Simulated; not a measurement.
# CH7InO4 at 2 levels of theory: results, times and hardware

CH7InO4 has 13 atoms, and is taken here with a charge of −1 and with spin multiplicity 2. A run at the B97M-V/def2-TZVPD level (316 basis functions) needed 38 s, on 4 threads of an Arm Neoverse V1.

Neighbour distances: In–O 1.98 to 2.30 Å, C–O 1.43 Å, O–H 0.96 to 0.97 Å, C–H 1.09 Å. Single points, run with an electronic-structure code. Settings: unrestricted; core potential. Each one ran with 4 threads of an Arm Neoverse V1.

| Method | Basis | Energy (hartree) | Wall time | Notes |
| --- | --- | --- | --- | --- |
| PBE-D3(BJ)-ATM | def2-TZVPP (303 functions) | −533.18779 | 9.5 s | also forces |
| B97M-V | def2-TZVPD (316 functions) | −533.48263 | 38 s |  |

No cost ratio is given, since the runs differ in settings.

The B97M-V/def2-TZVPD run was launched with `dft run in.yaml --threads 4 --pin off --events-out ev --progress --plain --max-ram 11315MiB`.

Each time is the wall time of a single run on a shared host, where other jobs can slow it. The program was a development build of December 2026, and later builds may differ in speed. Unless noted, its times include a search for a lower state from other starts. The results hold for the settings shown, and need not be converged.
